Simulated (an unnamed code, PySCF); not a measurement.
# How long does CCSD(T) take for SiNH4SeF?

SiNH4SeF (SMILES N[SiH](F)[SeH]) has 8 atoms, and is taken here as neutral and with spin multiplicity 1. A run at the CCSD(T)/6-31G* level (86 basis functions) needed 28 s in PySCF, on 1 thread of an AMD EPYC 7R43 (Zen 3).

Neighbour distances include: Si–Se 2.26 Å, Si–F 1.60 Å, Si–N 1.69 Å, Se–H 1.47 Å. Single points, run with PySCF 2.14.0.

| Method | Basis | Energy (hartree) | Correlation energy (hartree) | HOMO–LUMO gap (eV) | Dipole (D) | Wall time | Hardware | Notes |
| --- | --- | --- | --- | --- | --- | --- | --- | --- |
| PBE | 6-31G* (86 functions) | −2847.15620 | – | 5.58 | 2.67 | 22 s | 1 thread, AMD EPYC 7R43 (Zen 3) |  |
| SVWN5 | 6-31G* (86 functions) | −2842.16364 | – | 5.57 | 2.78 | 14 s | 1 thread, AMD EPYC 7R43 (Zen 3) |  |
| TPSS | 6-31G* (86 functions) | −2847.80206 | – | 5.82 | 2.67 | 36 s | 1 thread, AMD EPYC 7R43 (Zen 3) |  |
| r²SCAN | 6-31G* (86 functions) | −2847.71981 | – | 6.14 | 2.75 | 35 s | 1 thread, AMD EPYC 7R43 (Zen 3) |  |
| HF | 3-21G (61 functions) | −2831.34599 | – | 14.23 | 3.22 | 1.7 s | 1 thread, AMD EPYC 7R43 (Zen 3) |  |
| B3LYP | 6-31G* (86 functions) | −2847.88934 | – | 7.18 | 2.67 | 23 s | 1 thread, AMD EPYC 7R43 (Zen 3) |  |
| M06-2X | 6-31G* (86 functions) | −2847.76125 | – | 9.71 | 2.77 | 39 s | 1 thread, AMD EPYC 7R43 (Zen 3) |  |
| PBE0 | 6-31G* (86 functions) | −2847.27195 | – | 7.71 | 2.73 | 22 s | 1 thread, AMD EPYC 7R43 (Zen 3) |  |
| B2PLYP | 6-31G* (86 functions) | −2847.18083 | – | – | – | 25 s | 1 thread, AMD EPYC 7R43 (Zen 3) | 16 frozen orbitals |
| MP2 | aug-cc-pVDZ (145 functions) | −2845.74079 | −0.63263 | – | – | 65 s | 1 thread, Intel Xeon Platinum 8488C (Sapphire Rapids) | 16 frozen orbitals; also forces |
| CCSD(T) | 6-31G* (86 functions) | −2845.49102 | −0.70365 | – | – | 28 s | 1 thread, AMD EPYC 7R43 (Zen 3) | 16 frozen orbitals |

On like hardware and at like settings, PBE0/6-31G* took about as long as PBE/6-31G*, B2PLYP/6-31G* about 1.2 times as long and CCSD(T)/6-31G* about 1.3 times as long. No ratio to PBE/6-31G* is drawn for MP2/aug-cc-pVDZ, since the runs differ in hardware and settings.

Neighbour distances at the start include: Si–Se 2.24 Å, Si–F 1.67 Å, Si–N 1.72 Å, Se–H 1.56 Å. Geometry optimisations, run with the unnamed code. Settings: def2-SVP (98 functions).

| Method | Energy (hartree) | Dipole (D) |
| --- | --- | --- |
| r²SCAN | −2847.55426 | 2.72 |
| PBE0 | −2847.09196 | 2.69 |

The CCSD(T)/6-31G* run was launched with `OMP_NUM_THREADS=1 python run.py`.

Each time is the wall time of a single run on a host shared with other jobs, which makes it rough. The unnamed code was a development build of December 2026. Results belong to these settings; their convergence is not shown here.
